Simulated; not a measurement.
# Cd6Se4Br4: results and run times by method

Cd6Se4Br4 has 14 atoms, and is taken here as neutral and with spin multiplicity 1. A run at the RPA@PBE/def2-SVP level (442 basis functions) took 20 s, on one NVIDIA H100 GPU and 2 threads of an AMD EPYC 7R13 (Zen 3), building on an earlier run. Every run below took under a minute.

Neighbour distances: Cd–Cd 3.13 to 3.54 Å, Cd–Br 2.47 to 2.48 Å, Cd–Se 2.48 to 2.84 Å. Single points, computed with an electronic-structure code. Settings: no search from other starts. Each run used one NVIDIA H100 GPU and 2 threads of an AMD EPYC 7R13 (Zen 3).

| Method | Basis | Energy (hartree) | Correlation energy (hartree) | HOMO–LUMO gap (eV) | Dipole (D) | Wall time | Notes |
| --- | --- | --- | --- | --- | --- | --- | --- |
| PBE-D4 | def2-SVP (442 functions) | −20904.45030 | – | 2.01 | – | 9.0 s | density fitting; core potential; started from an earlier run |
| r²SCAN-D4 | def2-TZVP (624 functions) | −20910.31785 | – | 2.47 | – | 13 s | density fitting; core potential; started from an earlier run |
| HF | STO-3G (306 functions) | −52143.56034 | – | 10.07 | – | 8.5 s |  |
| B3LYP-D4 | def2-TZVP (624 functions) | −20910.67632 | – | 3.41 | 10.61 | 19 s | density fitting; core potential; started from an earlier run; also forces |
| PBE0 | def2-SVPD (532 functions) | −20905.04795 | – | – | – | 20 s | density fitting; core potential |
| MP2 | def2-SVP (442 functions) | −20892.28576 | −4.10459 | – | – | 16 s | 72 frozen orbitals; core potential; started from an earlier run |
| RPA@PBE | def2-SVP (442 functions) | −20893.49487 | −5.56592 | – | – | 20 s | 72 frozen orbitals; core potential; started from an earlier run |

No ratio to PBE-D4/def2-SVP is drawn for the higher levels, since the runs differ in settings.

The RPA@PBE/def2-SVP run was launched with `dft run in.yaml --threads 2 --pin off --events-out ev --progress --plain --max-ram 32768MiB --backend cuda --devices 0, --max-vram 18GiB`.

Times are wall-clock times, each measured once on a host shared with other jobs, which makes it rough. Other jobs may have used the GPU too. The times of the program are those of a development build of December 2026. The results hold for the settings shown, and need not be converged.
